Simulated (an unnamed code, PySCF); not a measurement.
# C2H5BClF at 3 levels of theory: results, times and hardware

C2H5BClF (SMILES CCB(F)Cl) has 10 atoms, and is taken here as neutral and with spin multiplicity 3, which need not be its ground state. A run at the r²SCAN50-D3(BJ)/aug-cc-pVDZ level (164 basis functions) needed 70 s in the unnamed code, on 4 threads of an Arm Neoverse V2.

Neighbour distances include: B–Cl 1.76 Å, B–F 1.32 Å, C–C 1.52 Å, B–C 1.56 Å. Single points, computed with the unnamed code. Hardware for each run: 4 threads of an Arm Neoverse V2.
- LDA (def2-mTZVPP, 133 functions; restricted open-shell): 3.1 s; energy −660.92892 hartree
- r²SCAN50-D3(BJ) (aug-cc-pVDZ, 164 functions; unrestricted): 70 s; energy −663.83343 hartree

No ratio is drawn from the two times, since the runs differ in settings.

Neighbour distances include: B–Cl 1.76 Å, B–F 1.32 Å, C–C 1.52 Å, B–C 1.56 Å. Single point, run with PySCF 2.14.0. Settings: ANO-RCC-VDZP (99 functions); unrestricted; sfX2C; r²SCAN. Result: energy −665.50355 hartree, dipole 3.16 D.

The r²SCAN50-D3(BJ)/aug-cc-pVDZ run was launched with `dft run in.yaml --threads 4 --pin off --events-out ev --progress --plain --max-ram 10444MiB`.

Times are wall-clock times, each measured once on a shared host, where other jobs can slow it. The unnamed code was a development build of December 2026, and later builds may differ in speed. Unless noted, its times include a search for a lower state from other starts. Results belong to these settings; their convergence is not shown here.
